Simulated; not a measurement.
# Mg3Zn13Te16 at 2 levels of theory: results, times and hardware

The system is a periodic cell of composition Mg3Zn13Te16. A run at the r²SCAN level (64 atoms, 1×1×1 shifted k mesh) took 12 s, on one NVIDIA H100 GPU and 4 threads of an AMD EPYC 7R13 (Zen 3).

Cell: 64 atoms, space group P1, edges of 12.272 Å, angles of 90°, 28.88 Å³ per atom. Single point with forces, populations and analysis of states, run with an electronic-structure code. Settings: plane waves to 500 eV with PAW; a 1×1×1 shifted k mesh; no spin polarisation; symmetry off. r²SCAN took 12 s on one NVIDIA H100 GPU and 4 threads of an AMD EPYC 7R13 (Zen 3). Result: gap 2.67 eV, largest force 0.108 eV/Å.

Starting cell: 64 atoms, space group P1, edges of 12.274 Å, angles of 90°, 28.89 Å³ per atom. Relaxation of the atoms and part of the cell, run with an electronic-structure code. Further output: populations. Settings: plane waves to 420 eV with PAW; a 1×1×1 shifted k mesh; no spin polarisation; symmetry off. PBEsol took 12 s on one NVIDIA H100 GPU and 4 threads of an AMD EPYC 7R13 (Zen 3). Result: relaxed volume 28.88 Å³/atom, gap 2.14 eV.

The r²SCAN run was launched with `dft run in.yaml --threads 4 --pin off --max-ram 42750MiB --runs-dir r --events-out ev --progress --plain --backend cuda --devices 0, --max-vram 37GiB`.

Each time is the wall time of a single run on a shared host, where other jobs can slow it. Other jobs may have used the GPU too. The times of the program are those of a development build of December 2026. Gaps are read on the k mesh, which can miss the band edges. Results belong to these settings; their convergence is not shown here.
